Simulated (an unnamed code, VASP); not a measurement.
# What PBE and HSE06 cost for LuScN2

The system is a crystal of composition LuScN2.

Cell: 4 atoms, space group P4/mmm, edges of 3.273, 3.273 and 4.619 Å, angles of 90°, 12.37 Å³ per atom. Single points with forces and stress, run with the unnamed code. Settings: no spin polarisation.

| Method | Basis | k mesh | Gap (eV) | Pressure (GPa) | Hardware | Notes |
| --- | --- | --- | --- | --- | --- | --- |
| PBE | PAW, 420 eV | 8×8×6 | none | 2.3 | 2 threads, Arm Neoverse V1 | also bands on a path |
| r²SCAN | PAW, 500 eV | 6×6×4 | 0.11 | 0.1 | 4 threads, Arm Neoverse N1 |  |
| HSE06 | PAW, 420 eV | 4×4×4 | 0.77 | 1.3 | 4 threads, Arm Neoverse N1 |  |

No ratio to PBE is drawn for r²SCAN or HSE06, since the runs differ in hardware and settings.

The cell is the same as above. Single points with forces and stress, run with VASP 6.6.1. Settings: plane waves to 520 eV with PAW (Lu, N, Sc_sv); no spin polarisation.

| Method | k mesh | Gap (eV) | Pressure (GPa) | Wall time | Hardware | Notes |
| --- | --- | --- | --- | --- | --- | --- |
| PBE | 8×8×6 | none | 3.3 | 1.7 min | 1 MPI rank, Intel Xeon Platinum 8259CL (Cascade Lake) | also fields on a grid |
| r²SCAN | 6×6×4 | 0.12 | 1.8 | 2.5 min | 1 MPI rank, Intel Xeon Platinum 8259CL (Cascade Lake) |  |
| HSE06 | 4×4×4 | 0.76 | 2.6 | 30 min | 4 MPI ranks, Intel Xeon Platinum 8488C (Sapphire Rapids) |  |

No ratio to PBE is drawn for r²SCAN or HSE06, since the runs differ in hardware or settings. The times of r²SCAN and HSE06 include a first step with PBE, which took 41 s and 7.5 s.

Starting cell: 4 atoms, space group P4/mmm, edges of 3.286, 3.286 and 4.636 Å, angles of 90°, 12.52 Å³ per atom. Relaxation of cell and atoms, computed with VASP 6.6.1. Settings: plane waves to 660 eV with PAW (Lu, N, Sc_sv); an 8×8×6 k mesh; no spin polarisation. r²SCAN took 60 min with 1 MPI rank on an Intel Xeon. Result: relaxed volume 12.47 Å³/atom, gap 0.16 eV.

The time of r²SCAN includes a first relaxation with PBE, which took 39 min.

The HSE06 (unnamed code) run was launched with `dft run input.yaml --threads 4 --pin off --max-ram 3686MiB --backend cpu --events-out ev --progress --plain --runs-dir out`.

Each time is the wall time of a single run on a host shared with other jobs, which makes it rough. The unnamed code was a development build of December 2026. Gaps are read on the k mesh, which can miss the band edges. The results hold for the settings shown, and need not be converged.
